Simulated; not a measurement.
# How long does CCSD(T) take for C2HClF2Sn?

C2HClF2Sn (SMILES C#[C][Sn]([F])([F])[Cl]) has 7 atoms, and is taken here as neutral and with spin multiplicity 1. A run at the CCSD(T)/def2-TZVPP level (230 basis functions) needed 3.8 min, on 4 threads of an Arm Neoverse V2.

Neighbour distances include: Sn–Cl 2.28 Å, Sn–F 1.89 Å, Sn–C 2.04 Å, C–C 1.20 Å. Single points, computed with an electronic-structure code. Settings: core potential. Hardware for each run: 4 threads of an Arm Neoverse V2.

| Method | Basis | Energy (hartree) | Correlation energy (hartree) | HOMO–LUMO gap (eV) | Dipole (D) | Wall time | Notes |
| --- | --- | --- | --- | --- | --- | --- | --- |
| LDA | def2-TZVPP (230 functions) | −947.37218 | – | 4.88 | – | 1.1 s |  |
| BLYP-D4 | def2-TZVPP (230 functions) | −951.09705 | – | 4.86 | – | 1.9 s |  |
| B97M-V | def2-TZVPP (230 functions) | −950.98979 | – | 5.54 | – | 7.5 s |  |
| r²SCAN-D4 | def2-TZVPP (230 functions) | −951.09975 | – | 5.54 | 3.55 | 4.4 s | also forces |
| HSE06-D4 | def2-TZVPP (230 functions) | −950.72311 | – | 6.54 | – | 3.3 s |  |
| PBE0-D4 | def2-TZVPP (230 functions) | −950.74474 | – | 7.32 | – | 2.9 s |  |
| ωB97X-V | def2-TZVPP (230 functions) | −950.99678 | – | 12.02 | – | 7.5 s |  |
| B2PLYP | def2-TZVPP (230 functions) | −950.67213 | – | – | – | 5.5 s | 13 frozen orbitals |
| MP2 | def2-QZVPP (410 functions) | −949.85343 | −1.59496 | – | – | 14 s | 13 frozen orbitals |
| RPA@PBE | def2-TZVPP (230 functions) | −950.07983 | −1.93509 | – | – | 5.5 s | 13 frozen orbitals |
| CCSD(T) | def2-TZVPP (230 functions) | −949.58307 | −1.35401 | – | – | 3.8 min | 13 frozen orbitals |

On like hardware and at like settings, B2PLYP/def2-TZVPP took about 5.0 times as long as LDA/def2-TZVPP, RPA@PBE/def2-TZVPP about 5.0 times and CCSD(T)/def2-TZVPP about 210 times. No ratio to LDA/def2-TZVPP is drawn for r²SCAN-D4/def2-TZVPP or MP2/def2-QZVPP, since the runs differ in settings.

The CCSD(T)/def2-TZVPP run was launched with `dft run in.yaml --threads 4 --pin off --events-out ev --progress --plain --max-ram 10444MiB`.

Times are wall-clock times, each measured once on a shared host, where other jobs can slow it. The program was a development build of December 2026, and later builds may differ in speed. Unless noted, its times include a search for a lower state from other starts. Results belong to these settings; their convergence is not shown here.
